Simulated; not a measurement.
# Timings for C5H7BrSi: HF and r²SCAN

C5H7BrSi (SMILES [SiH3]C1=CCC=C1Br) has 14 atoms, and is taken here as neutral and with spin multiplicity 1. A run at the r²SCAN-D4/def2-SVP level (155 basis functions) took 1.8 s, on 2 threads of an AMD EPYC 9R45 (Zen 5). Every run below took under ten seconds.

Neighbour distances include: C–Br 1.89 Å, Si–C 1.88 Å, C–C 1.34 to 1.49 Å, Si–H 1.46 Å. Single points, computed with an electronic-structure code. Each one ran with 2 threads of an AMD EPYC 9R45 (Zen 5).

| Method | Basis | Energy (hartree) | HOMO–LUMO gap (eV) | Wall time | Notes |
| --- | --- | --- | --- | --- | --- |
| r²SCAN-D4 | def2-SVP (155 functions) | −3057.65787 | 3.97 | 1.8 s | no search from other starts |
| HF | STO-3G (59 functions) | −3021.33811 | – | 0.30 s |  |

No cost ratio is given, since the runs differ in settings.

The r²SCAN-D4/def2-SVP run was launched with `dft run input.yaml --threads 2 --pin off --max-ram 5220MiB --events-out events.jsonl --progress --plain --runs-dir runs`.

Each time is the wall time of a single run on a shared host, where other jobs can slow it. The program was a development build of December 2026, and later builds may differ in speed. Unless noted, its times include a search for a lower state from other starts. Results belong to these settings; their convergence is not shown here.
